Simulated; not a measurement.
What PBE and PBE0 cost for Al3H2

Al3H2 has 5 atoms, and is taken here with a charge of +1 and with spin multiplicity 3, which need not be its ground state. A run at the PBE0-D4/def2-TZVP level (123 basis functions) took 2.7 s, on 4 threads of an Arm Neoverse V1. Every run below took under ten seconds.

Neighbour distances: Al–Al 2.50 to 2.78 Å, Al–H 1.60 Å. Single points, run with an electronic-structure code. Settings: def2-TZVP (123 functions); unrestricted; no search from other starts. Each one ran with 4 threads of an Arm Neoverse V1.

Method     Energy (hartree)  Wall time  Notes
PBE-D4     −727.76498        1.5 s      started from an earlier run
r²SCAN-D4  −728.08318        4.6 s      started from an earlier run
PBE0-D4    −727.82557        2.7 s

No ratio to PBE-D4 is drawn for r²SCAN-D4 or PBE0-D4, because of different settings or a start from an earlier run.

The PBE0-D4 run was launched with:
    dft run in.yaml --threads 4 --pin off --events-out ev --progress --plain --max-ram 3916MiB

Each time is the wall time of a single run on a shared host, where other jobs can slow it. The program was a development build of December 2026, and later builds may differ in speed. The results hold for the settings shown, and need not be converged.
